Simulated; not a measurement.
# Timings for Ti3SiO8: PBE, HSE06 and more

The system is a periodic cell of composition Ti3SiO8. A run at the HSE06 level (12 atoms, 4×4×4 k mesh) finished in 96 s, on one NVIDIA H100 GPU and 2 threads of an AMD EPYC 7R13 (Zen 3). Every run below took under five minutes.

Cell: 12 atoms, space group P1, edges of 4.741, 4.670 and 5.067 Å, angles of 90.7°, 97.1° and 86.7°, 9.26 Å³ per atom. Single points with forces, stress and bands on a path, run with an electronic-structure code. Settings: no spin polarisation. Hardware for each run: one NVIDIA H100 GPU and 2 threads of an AMD EPYC 7R13 (Zen 3).

| Method | Basis | k mesh | Gap (eV) | Pressure (GPa) | Largest force (eV/Å) | Wall time | Notes |
| --- | --- | --- | --- | --- | --- | --- | --- |
| PBE | PAW, 420 eV | 6×6×6 | 2.44 | 6.4 | 0.189 | 16 s | also fields on a grid |
| r²SCAN | PAW, 500 eV | 6×6×6 | 2.79 | 0.0 | 0.002 | 12 s | also fields on a grid |
| HSE06 | PAW, 420 eV | 4×4×4 | 3.96 | −3.0 | 0.221 | 96 s |  |
| PBE0 | PAW, 420 eV | 4×4×4 | 4.72 | −3.1 | 0.225 | 86 s |  |

No ratio to PBE is drawn for r²SCAN, HSE06 or PBE0, since the runs differ in settings.

Starting cell: 12 atoms, space group P1, edges of 4.781, 4.718 and 5.115 Å, angles of 91°, 97.5° and 86.5°, 9.52 Å³ per atom. Relaxation of cell and atoms, run with an electronic-structure code. Settings: plane waves to 500 eV with PAW; a 6×6×4 k mesh; no spin polarisation. r²SCAN took 45 s on one NVIDIA H100 GPU and 2 threads of an AMD EPYC 7R13 (Zen 3). Result: relaxed volume 9.26 Å³/atom, gap 2.79 eV.

Times are wall-clock times, each measured once on a shared host, where other jobs can slow it. Other jobs may have used the GPU too. The times of the program are those of a development build of December 2026. Gaps are read on the k mesh, which can miss the band edges. Results belong to these settings; their convergence is not shown here.
